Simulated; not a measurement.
# The cost of calculations on AlSnSiNH2

AlSnSiNH2 has 6 atoms, and is taken here as neutral and with spin multiplicity 1. A run at the r²SCAN-D4/def2-SVP level (86 basis functions) took 6.9 s, on 1 thread of an AMD EPYC (Zen 3). Every run below took under ten seconds.

Neighbour distances include: Sn–Si 2.55 Å, Al–Sn 2.66 Å, Al–Si 2.74 Å, Si–N 1.66 Å. Single points, run with an electronic-structure code. Each one ran with 1 thread of an AMD EPYC (Zen 3).

| Method | Basis | Energy (hartree) | HOMO–LUMO gap (eV) | Wall time | Notes |
| --- | --- | --- | --- | --- | --- |
| r²SCAN-D4 | def2-SVP (86 functions) | −801.93944 | 0.88 | 6.9 s | no search from other starts; core potential |
| HF | STO-3G (52 functions) | −6542.71242 | – | 3.6 s |  |

No ratio is drawn from the two times, since the runs differ in settings.

The r²SCAN-D4/def2-SVP run was launched with `dft run input.yaml --threads 1 --pin off --max-ram 2610MiB --events-out events.jsonl --progress --plain --runs-dir runs`.

Each time is the wall time of a single run on a host shared with other jobs, which makes it rough. The times of the program are those of a development build of December 2026. Unless noted, its times include a search for a lower state from other starts. The results hold for the settings shown, and need not be converged.
